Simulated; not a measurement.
The cost of calculations on Li8H8

Li8H8 has 16 atoms, and is taken here as neutral and with spin multiplicity 1. A run at the CCSD(T)/def2-TZVP level (160 basis functions) needed 32 s, on 4 threads of an Arm Neoverse V2, building on an earlier run. Every run below took under a minute.

Neighbour distances: Li–Li 2.49 to 2.73 Å, Li–H 1.81 to 1.88 Å. Single points, run with an electronic-structure code. Settings: def2-TZVP (160 functions); no search from other starts; started from an earlier run. Each run used 4 threads of an Arm Neoverse V2.

Method        Energy (hartree)  Correlation energy (hartree)  HOMO–LUMO gap (eV)  Dipole (D)  Wall time  Notes
LDA           −63.88613         –                             4.23                –           0.95 s
PBE-D4        −64.88254         –                             4.25                0.02        1.9 s      also forces
r²SCAN-D4     −65.04388         –                             5.11                –           2.7 s
CAM-B3LYP-D4  −65.01738         –                             7.90                –           1.8 s
PBE0-D4       −64.93086         –                             5.94                –           1.8 s
CCSD(T)       −64.88757         −0.53498                      –                   –           32 s       no frozen orbitals

No ratio to PBE-D4 is drawn for the higher levels, since the runs differ in settings.

The CCSD(T) run was launched with:
    dft run in.yaml --threads 4 --pin off --events-out ev --progress --plain --max-ram 3916MiB

Times are wall-clock times, each measured once on a host shared with other jobs, which makes it rough. The times of the program are those of a development build of December 2026. The results hold for the settings shown, and need not be converged.
